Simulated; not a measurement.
# What PBE and HSE06 cost for CaIn31O47

The system is a supercell of composition CaIn31O47 with a charge of +1 per cell. A run at the HSE06 level (79 atoms, 1×1×1 k mesh) needed 2.6 min, on 8 threads of an Arm Neoverse V2, building on an earlier run.

Cell: 79 atoms, edges of 10.289 Å, angles of 90°, 13.79 Å³ per atom. Single points with forces, run with an electronic-structure code. Settings: no spin polarisation. Each run used 8 threads of an Arm Neoverse V2.

| Method | Basis | k mesh | Gap (eV) | Largest force (eV/Å) | Wall time | Notes |
| --- | --- | --- | --- | --- | --- | --- |
| PBE | PAW (an earlier set), 420 eV | 2×2×2 shifted | 1.86 | 0.068 | 92 s | started from an earlier run; also populations and analysis of states |
| r²SCAN | PAW (an earlier set), 500 eV | 1×1×1 | 1.30 | 0.258 | 20 s |  |
| HSE06 | PAW (an earlier set), 420 eV | 1×1×1 | 2.25 | 0.341 | 2.6 min | started from an earlier run; also populations and analysis of states |

No ratio to PBE is drawn for r²SCAN or HSE06, since the runs differ in settings.

The HSE06 run was launched with `dft run input.yaml --threads 8 --pin off --max-ram 19783MiB --backend cpu --events-out ev --progress --plain --runs-dir out`.

Each time is the wall time of a single run on a shared host, where other jobs can slow it. The times of the program are those of a development build of December 2026. Gaps lie between the cell's highest filled and lowest empty level on the k mesh. The results hold for the settings shown, and need not be converged.
